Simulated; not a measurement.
# Al2BiP: results and run times by method

The system is a crystal of composition Al2BiP. A run at the r²SCAN level (8 atoms, 6×4×4 k mesh) needed 26 s, on 2 threads of an Arm Neoverse V2. Every run below took under a minute.

Cell: 8 atoms, space group Pmn2_1, edges of 4.169, 8.395 and 5.858 Å, angles of 90°, 25.63 Å³ per atom. Single points with forces, stress and bands on a path, computed with an electronic-structure code. Settings: a 6×4×4 k mesh; no spin polarisation. Hardware for each run: 2 threads of an Arm Neoverse V2.
- PBE (plane waves to 420 eV with PAW): 13 s; gap 0.08 eV, pressure 1.4 GPa, largest force 0.088 eV/Å
- r²SCAN (plane waves to 500 eV with PAW): 26 s; gap 0.30 eV, pressure 0.0 GPa, largest force 0.003 eV/Å

No ratio is drawn from the two times, since the runs differ in settings.

The r²SCAN run was launched with `dft run input.yaml --threads 2 --pin off --max-ram 3686MiB --backend cpu --events-out ev --progress --plain --runs-dir out`.

Each time is the wall time of a single run on a shared host, where other jobs can slow it. The program was a development build of December 2026, and later builds may differ in speed. Gaps are read on the k mesh, which can miss the band edges. Results belong to these settings; their convergence is not shown here.
